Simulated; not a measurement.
# ZrH2: results and run times by method

ZrH2 has 3 atoms, and is taken here with a charge of +1 and with spin multiplicity 6, which need not be its ground state. A run at the CCSD(T)/def2-QZVPP level (141 basis functions) finished in 12 s, on one NVIDIA H100 GPU and 2 threads of an AMD EPYC 7R13 (Zen 3). Every run below took under five minutes.

Neighbour distances: Zr–H 1.97 Å. Single points, run with an electronic-structure code. Settings: core potential.

| Method | Basis | Energy (hartree) | Correlation energy (hartree) | Wall time | Hardware | Notes |
| --- | --- | --- | --- | --- | --- | --- |
| BLYP | def2-TZVP (52 functions) | −47.61960 | – | 15 s | 1 thread, Arm Neoverse V2 | unrestricted |
| PBE | def2-TZVP (52 functions) | −47.66641 | – | 16 s | 1 thread, Arm Neoverse V2 | unrestricted |
| r²SCAN | def2-TZVP (52 functions) | −47.68909 | – | 44 s | 1 thread, Arm Neoverse V2 | unrestricted |
| HF | def2-TZVP (52 functions) | −47.22949 | – | 1.5 s | 1 thread, Arm Neoverse V2 | unrestricted |
| B3LYP | def2-TZVP (52 functions) | −47.67635 | – | 6.0 s | 1 thread, Arm Neoverse V2 | unrestricted |
| PBE0 | def2-TZVP (52 functions) | −47.65539 | – | 8.5 s | 1 thread, Arm Neoverse V2 | unrestricted |
| ωB97M-V | def2-TZVP (52 functions) | −47.56218 | – | 41 s | 1 thread, Arm Neoverse V2 | unrestricted |
| B2PLYP | def2-TZVP (52 functions) | −47.49796 | – | 15 s | 1 thread, Arm Neoverse V2 | 4 frozen orbitals; unrestricted |
| MP2 | def2-TZVP (52 functions) | −47.42530 | −0.19580 | 1.7 s | 1 thread, Arm Neoverse V2 | no frozen orbitals; unrestricted; also forces |
| RPA@PBE | def2-TZVP (52 functions) | −47.32915 | −0.11001 | 18 s | 1 thread, Arm Neoverse V2 | 4 frozen orbitals; unrestricted |
| CCSD(T) | def2-TZVP (52 functions) | −47.25490 | −0.02541 | 10 s | 1 thread, Arm Neoverse V2 | 4 frozen orbitals; unrestricted |
| CCSD(T) | def2-QZVPP (141 functions) | −47.26786 | −0.03343 | 12 s | 1 × NVIDIA H100 + 2 threads, AMD EPYC 7R13 (Zen 3) | 4 frozen orbitals; unrestricted |
| CCSDT(Q) | def2-TZVP (52 functions) | −47.25506 | −0.02557 | 25 s | 1 thread, Arm Neoverse V2 | 4 frozen orbitals; unrestricted |
| full CI | def2-TZVP (52 functions) | −47.25275 | – | 1.7 min | 1 thread, Arm Neoverse V2 | 4 frozen orbitals; restricted open-shell |

No ratio to PBE/def2-TZVP is drawn for the higher levels, because of different hardware or settings or searches for a lower state. CCSDT(Q)/def2-TZVP lies 0.16 millihartree below CCSD(T)/def2-TZVP.

The CCSD(T)/def2-QZVPP run was launched with `dft run in.yaml --threads 2 --pin off --events-out ev --progress --plain --max-ram 16896MiB --backend cuda --devices 0, --max-vram 18GiB`.

Times are wall-clock times, each measured once on a host shared with other jobs, which makes it rough. Other jobs may have used the GPU too. The times of the program are those of a development build of December 2026. Unless noted, its times include a search for a lower state from other starts. Results belong to these settings; their convergence is not shown here.
